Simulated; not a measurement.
# Al31PO48: results and run times by method

The system is a supercell of composition Al31PO48 with a charge of +1 per cell. A run at the HSE06 level (80 atoms, 1×1×1 k mesh) took 32 s, on one NVIDIA H100 GPU and 4 threads of an AMD EPYC 7R13 (Zen 3), building on an earlier run.

Cell: 80 atoms, edges of 10.361 Å, angles of 55.3°, 8.76 Å³ per atom. Single points with forces, run with an electronic-structure code. Settings: spin-polarised; total moment held. Each run used one NVIDIA H100 GPU and 4 threads of an AMD EPYC 7R13 (Zen 3).
- PBE (plane waves to 420 eV with PAW (an earlier set); 2×2×2 shifted mesh; started from an earlier run; also populations, field gradients and analysis of states): 14 s; gap 0.85 eV, largest force 0.078 eV/Å, net moment 1.00 μB
- r²SCAN (plane waves to 500 eV with PAW (an earlier set); 1×1×1 mesh): 2.9 s; gap 1.63 eV, largest force 0.643 eV/Å, net moment 1.00 μB
- HSE06 (plane waves to 420 eV with PAW (an earlier set); 1×1×1 mesh; started from an earlier run; also populations, field gradients and analysis of states): 32 s; gap 2.35 eV, largest force 0.738 eV/Å, net moment 1.00 μB

No ratio to PBE is drawn for r²SCAN or HSE06, since the runs differ in settings.

Each time is the wall time of a single run on a shared host, where other jobs can slow it. Other jobs may have used the GPU too. The times of the program are those of a development build of December 2026. With spin, its times can include a search for a lower state. Gaps lie between the cell's highest filled and lowest empty level on the k mesh. The 1×1×1 mesh is coarse, and a denser one would cost more. Results belong to these settings; their convergence is not shown here.
